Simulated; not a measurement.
# How long does CCSD(T) take for CH3FOSSi?

CH3FOSSi (SMILES OC1(F)[SiH2]S1) has 8 atoms, and is taken here as neutral and with spin multiplicity 1. A run at the CCSD(T)/def2-TZVPP level (219 basis functions) needed 2.5 min, on 2 threads of an Arm Neoverse V1. Every run below took under five minutes.

Neighbour distances include: Si–S 2.10 Å, C–S 1.88 Å, Si–C 1.85 Å, C–F 1.37 Å. Single points, computed with an electronic-structure code. Each run used 2 threads of an Arm Neoverse V1.

| Method | Basis | Energy (hartree) | Correlation energy (hartree) | HOMO–LUMO gap (eV) | Dipole (D) | Wall time | Notes |
| --- | --- | --- | --- | --- | --- | --- | --- |
| LDA | def2-TZVPP (219 functions) | −898.72049 | – | 4.51 | – | 1.8 s |  |
| BLYP-D4 | def2-TZVPP (219 functions) | −902.74048 | – | 4.54 | – | 3.1 s |  |
| B97M-V | def2-TZVPP (219 functions) | −902.52986 | – | 5.19 | – | 13 s |  |
| r²SCAN-D4 | def2-TZVPP (219 functions) | −902.61522 | – | 5.16 | 0.95 | 7.5 s | also forces |
| BHLYP-D4 | def2-TZVPP (219 functions) | −902.66625 | – | 8.63 | – | 4.8 s |  |
| HSE06-D4 | def2-TZVPP (219 functions) | −902.26746 | – | 5.90 | – | 4.6 s |  |
| PBE0-D4 | def2-TZVPP (219 functions) | −902.29086 | – | 6.68 | – | 4.6 s |  |
| PBE-QIDH | def2-TZVPP (219 functions) | −902.08141 | – | – | – | 8.5 s | 13 frozen orbitals |
| MP2 | def2-QZVPP (401 functions) | −901.51764 | −1.01816 | – | – | 27 s | 13 frozen orbitals |
| RPA@PBE | def2-TZVPP (219 functions) | −901.89174 | −1.49160 | – | – | 7.0 s | 13 frozen orbitals |
| CCSD(T) | def2-TZVPP (219 functions) | −901.47928 | −1.00932 | – | – | 2.5 min | 13 frozen orbitals |

At the same numerical settings on the same kind of machine, PBE-QIDH/def2-TZVPP took about 4.7 times as long as LDA/def2-TZVPP, RPA@PBE/def2-TZVPP about 3.9 times and CCSD(T)/def2-TZVPP about 84 times. No ratio to LDA/def2-TZVPP is drawn for r²SCAN-D4/def2-TZVPP or MP2/def2-QZVPP, since the runs differ in settings.

The CCSD(T)/def2-TZVPP run was launched with `dft run in.yaml --threads 2 --pin off --events-out ev --progress --plain --max-ram 4352MiB`.

Each time is the wall time of a single run on a shared host, where other jobs can slow it. The program was a development build of December 2026, and later builds may differ in speed. Unless noted, its times include a search for a lower state from other starts. Results belong to these settings; their convergence is not shown here.
